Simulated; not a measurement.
# How long does CCSD(T) take for C2H4S2?

C2H4S2 (SMILES C1CSS1) has 8 atoms, and is taken here as neutral and with spin multiplicity 1. A run at the CCSD(T)/def2-TZVPP level (202 basis functions) took 71 s, on 2 threads of an Arm Neoverse V1. Every run below took under five minutes.

Neighbour distances: S–S 2.11 Å, C–S 1.83 Å, C–C 1.52 Å, C–H 1.09 Å. Single points, run with an electronic-structure code. Each run used 2 threads of an Arm Neoverse V1.

| Method | Basis | Energy (hartree) | Correlation energy (hartree) | HOMO–LUMO gap (eV) | Dipole (D) | Wall time | Notes |
| --- | --- | --- | --- | --- | --- | --- | --- |
| BLYP-D4 | def2-TZVPP (202 functions) | −875.00286 | – | 2.27 | – | 2.6 s |  |
| revPBE-D4 | def2-TZVPP (202 functions) | −874.89301 | – | 2.31 | – | 2.5 s |  |
| B97M-V | def2-TZVPP (202 functions) | −874.83181 | – | 2.83 | – | 12 s |  |
| r²SCAN-D4 | def2-TZVPP (202 functions) | −874.93088 | – | 2.63 | 2.52 | 7.0 s | also forces |
| CAM-B3LYP-D4 | def2-TZVPP (202 functions) | −875.01034 | – | 6.90 | – | 4.5 s |  |
| HSE06-D4 | def2-TZVPP (202 functions) | −874.64942 | – | 3.65 | – | 4.3 s |  |
| PBE0-D4 | def2-TZVPP (202 functions) | −874.66916 | – | 4.43 | – | 4.0 s |  |
| B2PLYP | def2-TZVPP (202 functions) | −874.70427 | – | – | – | 6.5 s | 12 frozen orbitals |
| MP2 | def2-QZVPP (374 functions) | −873.91256 | −0.73705 | – | – | 21 s | 12 frozen orbitals |
| RPA@PBE | def2-TZVPP (202 functions) | −874.24338 | −1.14062 | – | – | 5.5 s | 12 frozen orbitals |
| CCSD(T) | def2-TZVPP (202 functions) | −873.91316 | −0.76375 | – | – | 71 s | 12 frozen orbitals |

With matching settings and hardware, B2PLYP/def2-TZVPP took about 2.5 times as long as BLYP-D4/def2-TZVPP, RPA@PBE/def2-TZVPP about 2.1 times and CCSD(T)/def2-TZVPP about 27 times. No ratio to BLYP-D4/def2-TZVPP is drawn for r²SCAN-D4/def2-TZVPP or MP2/def2-QZVPP, since the runs differ in settings.

The CCSD(T)/def2-TZVPP run was launched with `dft run in.yaml --threads 2 --pin off --events-out ev --progress --plain --max-ram 4352MiB`.

Times are wall-clock times, each measured once on a shared host, where other jobs can slow it. The times of the program are those of a development build of December 2026. Unless noted, its times include a search for a lower state from other starts. The results hold for the settings shown, and need not be converged.
